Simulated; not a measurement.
# GeSiH3O: results and run times by method

GeSiH3O has 6 atoms, and is taken here with a charge of +1 and with spin multiplicity 1. A run at the r²SCAN-D4/def2-SVP level (79 basis functions) needed 6.9 s, on 1 thread of an AMD EPYC (Zen 3). Every run below took under ten seconds.

Neighbour distances: Ge–Si 2.33 Å, Si–H 1.49 Å, O–H 0.96 Å. No bond of normal length joins GeSiH and H2O, which come within 2.45 Å. Single points, run with an electronic-structure code. Each one ran with 1 thread of an AMD EPYC (Zen 3).

| Method | Basis | Energy (hartree) | Wall time | Notes |
| --- | --- | --- | --- | --- |
| r²SCAN-D4 | def2-SVP (79 functions) | −2442.63861 | 6.9 s | no search from other starts |
| HF | STO-3G (35 functions) | −2412.55505 | 3.3 s |  |

No ratio is drawn from the two times, since the runs differ in settings. A busy host probably lengthened the run of HF/STO-3G.

The r²SCAN-D4/def2-SVP run was launched with `dft run input.yaml --threads 1 --pin off --max-ram 2610MiB --events-out events.jsonl --progress --plain --runs-dir runs`.

Each time is the wall time of a single run on a host shared with other jobs, which makes it rough. The times of the program are those of a development build of December 2026. Unless noted, its times include a search for a lower state from other starts. Results belong to these settings; their convergence is not shown here.
